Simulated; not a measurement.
# The cost of calculations on CH4AlBr

CH4AlBr has 7 atoms, and is taken here as neutral and with spin multiplicity 1. A run at the CCSD(T)/def2-TZVPP level (177 basis functions) finished in 60 s, on 2 threads of an Arm Neoverse V2. Every run below took under five minutes.

Neighbour distances: C–Br 1.73 Å, Al–C 1.91 Å, Br–H 1.60 to 1.62 Å, Al–H 1.58 to 1.60 Å. Single points, computed with an electronic-structure code. Settings: def2-TZVPP (177 functions). Hardware for each run: 2 threads of an Arm Neoverse V2.

| Method | Energy (hartree) | Correlation energy (hartree) | HOMO–LUMO gap (eV) | Wall time | Notes |
| --- | --- | --- | --- | --- | --- |
| PBE-D4 | −2856.24847 | – | – | 2.1 s |  |
| r²SCAN-D4 | −2856.74733 | – | – | 4.4 s |  |
| B3LYP-D4 | −2856.87339 | – | – | 3.0 s |  |
| PBE0-D4 | −2856.34520 | – | 4.12 | 3.1 s |  |
| ωB97M-V | −2856.59985 | – | – | 11 s |  |
| CCSD(T) | −2854.83095 | −0.64723 | – | 60 s | 15 frozen orbitals |

At the same numerical settings on the same kind of machine, r²SCAN-D4 took about 2.1 times as long as PBE-D4, ωB97M-V about 5.0 times and CCSD(T) about 28 times.

The CCSD(T) run was launched with `dft run in.yaml --threads 2 --pin off --events-out ev --progress --plain --max-ram 4352MiB`.

Times are wall-clock times, each measured once on a shared host, where other jobs can slow it. The times of the program are those of a development build of December 2026. Unless noted, its times include a search for a lower state from other starts. Results belong to these settings; their convergence is not shown here.
